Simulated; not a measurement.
How long does PBE0 take for Ti4Al2?

Ti4Al2 has 6 atoms, and is taken here as neutral and with spin multiplicity 1. A run at the PBE0-D4/def2-TZVP level (254 basis functions) needed 30 s, on 4 threads of an Arm Neoverse V2, building on an earlier run.

Neighbour distances: Ti–Ti 2.22 to 2.64 Å, Ti–Al 2.64 to 2.65 Å, Al–Al 2.71 Å. Single points, run with an electronic-structure code. Settings: def2-TZVP (254 functions); no search from other starts; started from an earlier run. Each one ran with 4 threads of an Arm Neoverse V2.

Method      Energy (hartree)  HOMO–LUMO gap (eV)  Dipole (D)  Wall time  Notes
PBE-D4      −3881.48920       0.09                3.35        7.5 s      also forces
r²SCAN-D4   −3882.37908       0.25                –           18 s
LC-ωPBE     −3881.42268       5.34                –           32 s
PBE0-D4     −3881.46248       1.74                –           30 s
r²SCAN0-D4  −3882.15146       1.81                –           63 s

No ratio to PBE-D4 is drawn for the higher levels, since the runs differ in settings.

The PBE0-D4 run was launched with:
    dft run in.yaml --threads 4 --pin off --events-out ev --progress --plain --max-ram 4787MiB

Times are wall-clock times, each measured once on a host shared with other jobs, which makes it rough. The program was a development build of December 2026, and later builds may differ in speed. Results belong to these settings; their convergence is not shown here.
